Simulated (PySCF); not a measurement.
# C3HF6P at 3 levels of theory: results, times and hardware

C3HF6P (SMILES FC(F)(F)C(=P)C(F)(F)F) has 11 atoms, and is taken here as neutral and with spin multiplicity 1. An NMR calculation at the PBE0/pcSseg-1 level (182 basis functions) needed 49 s in PySCF, on 1 thread of an Arm Neoverse N1.

Neighbour distances: C–P 1.68 Å, C–F 1.33 to 1.34 Å, C–C 1.50 Å, P–H 1.40 Å. NMR calculations with field gradients, computed with PySCF 2.14.0 (with in-house routines). Settings: pcSseg-1 (182 functions); density fitting.

| Method | Mean C shielding (ppm) | Mean H shielding (ppm) | HOMO–LUMO gap (eV) | Wall time | Hardware | Notes |
| --- | --- | --- | --- | --- | --- | --- |
| LDA | 24.9 | 22.75 | 3.66 | 13 s | 1 thread, Arm Neoverse V1 | continuum solvent, chloroform; also a triplet excitation |
| PW91 | 25.9 | 23.91 | 3.73 | 48 s | 1 thread, Arm Neoverse V1 | also a triplet excitation |
| PBE0 | 34.9 | 23.72 | 5.73 | 49 s | 1 thread, Arm Neoverse N1 | also fields on a grid |

No ratio to LDA is drawn for PBE0, since the runs differ in hardware and settings.

Each time is the wall time of a single run on a shared host, where other jobs can slow it. The results hold for the settings shown, and need not be converged.
